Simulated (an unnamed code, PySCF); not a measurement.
# C2H11AlO2Si: results and run times by method

C2H11AlO2Si (SMILES C[O+](C)[AlH2-][O][SiH3]) has 17 atoms, and is taken here as neutral and with spin multiplicity 1. An NMR calculation at the B3LYP/pcSseg-1 level (171 basis functions) needed 20 s in PySCF, on 1 thread of an Arm Neoverse V1.

Neighbour distances include: Si–O 1.64 Å, Al–O 1.73 to 1.98 Å, C–O 1.42 Å, Si–H 1.50 Å. NMR calculations, run with PySCF 2.14.0 (with in-house routines). Settings: pcSseg-1 (171 functions); density fitting. Hardware for each run: 1 thread of an Arm Neoverse V1.
- KT2: 31 s; mean C shielding 123.3 ppm, mean H shielding 26.98 ppm, HOMO–LUMO gap 5.59 eV
- KT3: 30 s; mean C shielding 123.7 ppm, mean H shielding 27.27 ppm, HOMO–LUMO gap 5.78 eV
- B3LYP: 20 s; mean C shielding 119.1 ppm, mean H shielding 27.32 ppm, HOMO–LUMO gap 7.40 eV
- B97-2: 23 s; mean C shielding 124.7 ppm, mean H shielding 27.34 ppm, HOMO–LUMO gap 7.65 eV
- PBE0: 20 s; mean C shielding 125.0 ppm, mean H shielding 27.17 ppm, HOMO–LUMO gap 7.84 eV

On like hardware and at like settings, PBE0 took about 0.63 times as long as KT2. A ratio under one can come from fewer iterations or a quieter host. No ratio to KT2 is drawn for B97-2, because of possibly different loads on the hosts.

Another geometry was used too. Neighbour distances include: Si–O 1.62 Å, Al–O 1.70 to 1.91 Å, C–O 1.41 Å, Si–H 1.46 to 1.47 Å. Single point, computed with the unnamed code. Settings: def2-SVP (147 functions); no search from other starts. r²SCAN-D4 result: energy −764.74889 hartree, HOMO–LUMO gap 6.48 eV.

The r²SCAN-D4/def2-SVP run was launched with `dft run input.yaml --threads 2 --pin off --max-ram 6090MiB --events-out events.jsonl --progress --plain --runs-dir runs`.

Each time is the wall time of a single run on a shared host, where other jobs can slow it. The unnamed code was a development build of December 2026. The results hold for the settings shown, and need not be converged.
